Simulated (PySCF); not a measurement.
The cost of calculations on C3HBrClNS

C3HBrClNS (SMILES Clc1cc(Br)sn1) has 8 atoms, and is taken here as neutral and with spin multiplicity 1. A run at the PBE0/def2-SVP level (129 basis functions) finished in 6.5 s in PySCF, on 1 thread of an Intel Xeon Platinum 8488C (Sapphire Rapids). Every run below took under a minute.

Neighbour distances include: C–Br 1.87 Å, C–Cl 1.70 Å, N–S 1.62 Å, C–S 1.73 Å. NMR calculation with field gradients and fields on a grid, computed with PySCF 2.14.0 (with in-house routines). Settings: pcSseg-1 (162 functions); density fitting; continuum solvent, cyclohexane. mPW1PW91 took 25 s on 1 thread of an Intel Xeon Platinum 8488C (Sapphire Rapids). Result: mean C shielding 32.0 ppm, mean H shielding 24.44 ppm, HOMO–LUMO gap 6.09 eV.

The geometry is the same as above. Single point, computed with PySCF 2.14.0 (with in-house routines). Settings: def2-SVP (129 functions); density fitting; continuum solvent, cyclohexane. PBE0 took 6.5 s on 1 thread of an Intel Xeon Platinum 8488C (Sapphire Rapids). Result: energy −3600.70829 hartree, HOMO–LUMO gap 6.12 eV, dipole 2.29 D.

Each time is the wall time of a single run on a host shared with other jobs, which makes it rough. The results hold for the settings shown, and need not be converged.
